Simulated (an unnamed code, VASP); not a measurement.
# How long does PBE0 take for PaO3?

The system is a crystal of composition PaO3. A run at the PBE0 level (4 atoms, 6×6×6 k mesh) finished in 1.7 h in VASP, with 4 MPI ranks on an Intel Xeon Platinum 8375C (Ice Lake).

Starting cell: 4 atoms, space group I4/mmm, edges of 3.994 Å, angles of 124.7°, 124.7° and 82.1°, 10.37 Å³ per atom. Relaxations at fixed volume, computed with the unnamed code. Settings: no spin polarisation.
- BLYP-D3(BJ) (plane waves to 420 eV with PAW; 8×8×8 mesh): no gap
- PBE (plane waves to 420 eV with PAW; 12×12×12 mesh): no gap
- r²SCAN+rVV10 (plane waves to 500 eV with PAW; 8×8×8 mesh): no gap

No ratio to PBE is drawn for r²SCAN+rVV10, since the runs differ in hardware and settings.

The cell is the same as at the start above. Single point with forces and stress, run with VASP 6.6.1. Settings: plane waves to 520 eV with PAW (O, Pa); a 6×6×6 k mesh; no spin polarisation. PBE0 took 1.7 h with 4 MPI ranks on an Intel Xeon Platinum 8375C (Ice Lake). Result: no gap, pressure −8.6 GPa.

The time of PBE0 includes a first step with PBE, which took 22 s. A busy host probably lengthened the run of PBE0.

Each step of the PBE0 run was launched with `mpirun -np 4 vasp_std > vasp.out`.

Each time is the wall time of a single run on a shared host, where other jobs can slow it. The unnamed code was a development build of December 2026. The results hold for the settings shown, and need not be converged.
